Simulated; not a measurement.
How long does RPA@PBE take for Ag4O3?

Ag4O3 has 7 atoms, and is taken here with a charge of −1 and with spin multiplicity 2. A run at the RPA@PBE/def2-TZVPD level (280 basis functions) finished in 40 s, on 4 threads of an Arm Neoverse V1, building on an earlier run. Every run below took under five minutes.

Neighbour distances: Ag–Ag 2.77 to 2.90 Å, Ag–O 2.05 to 2.19 Å. Single points, run with an electronic-structure code. Settings: unrestricted; no search from other starts. Each one ran with 4 threads of an Arm Neoverse V1.

Method     Basis                       Energy (hartree)  Correlation energy (hartree)  Wall time  Notes
PBE-D4     def2-TZVPD (280 functions)  −813.62621        –                             16 s       core potential; started from an earlier run; also forces
r²SCAN-D4  def2-TZVPD (280 functions)  −813.87495        –                             81 s       core potential; started from an earlier run
HF         STO-3G (123 functions)      −20807.92596      –                             55 s
B3LYP-D4   def2-TZVPD (280 functions)  −813.97046        –                             1.8 min    core potential; started from an earlier run
PBE0-D4    def2-TZVPD (280 functions)  −813.47310        –                             2.0 min    core potential; started from an earlier run
MP2        def2-TZVPD (280 functions)  −811.73633        −2.67398                      35 s       3 frozen orbitals; core potential; started from an earlier run
RPA@PBE    def2-TZVPD (280 functions)  −812.60662        −3.83602                      40 s       3 frozen orbitals; core potential; started from an earlier run

No ratio to PBE-D4/def2-TZVPD is drawn for the higher levels, since the runs differ in settings. The highest filled level lies above zero in at least one run, where the extra charge is then held only by the finite basis. ⟨S²⟩ of the unrestricted determinant reaches 4.10, against 0.75 for a pure spin state.

The RPA@PBE/def2-TZVPD run was launched with:
    dft run in.yaml --threads 4 --pin off --events-out ev --progress --plain --max-ram 4787MiB

Times are wall-clock times, each measured once on a shared host, where other jobs can slow it. The times of the program are those of a development build of December 2026. The results hold for the settings shown, and need not be converged.
